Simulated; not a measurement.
# The cost of calculations on In3GaP4

The system is a periodic cell of composition In3GaP4. A run at the HSE06 level (64 atoms, 1×1×1 shifted k mesh) finished in 43 s, on one NVIDIA H100 GPU and 4 threads of an AMD EPYC 7R13 (Zen 3). Every run below took under a minute.

Cell: 64 atoms, space group P1, edges of 11.535 Å, angles of 90°, 23.98 Å³ per atom. Single point with forces, populations and analysis of states, run with an electronic-structure code. Settings: plane waves to 420 eV with PAW; a 1×1×1 shifted k mesh; no spin polarisation; symmetry off. HSE06 took 43 s on one NVIDIA H100 GPU and 4 threads of an AMD EPYC 7R13 (Zen 3). Result: gap 2.56 eV, largest force 0.072 eV/Å.

Starting cell: 64 atoms, space group P1, edges of 11.536 Å, angles of 90°, 23.99 Å³ per atom. Relaxation of the atoms and part of the cell, computed with an electronic-structure code. Further output: populations. Settings: plane waves to 420 eV with PAW; a 1×1×1 shifted k mesh; no spin polarisation; symmetry off. PBEsol took 7.8 s on one NVIDIA H100 GPU and 4 threads of an AMD EPYC 7R13 (Zen 3). Result: relaxed volume 23.98 Å³/atom, gap 1.65 eV.

The HSE06 run was launched with `dft run in.yaml --threads 4 --pin off --max-ram 42750MiB --runs-dir r --events-out ev --progress --plain --backend cuda --devices 0, --max-vram 37GiB`.

Each time is the wall time of a single run on a host shared with other jobs, which makes it rough. Other jobs may have used the GPU too. The program was a development build of December 2026, and later builds may differ in speed. Gaps are read on the k mesh, which can miss the band edges. The results hold for the settings shown, and need not be converged.
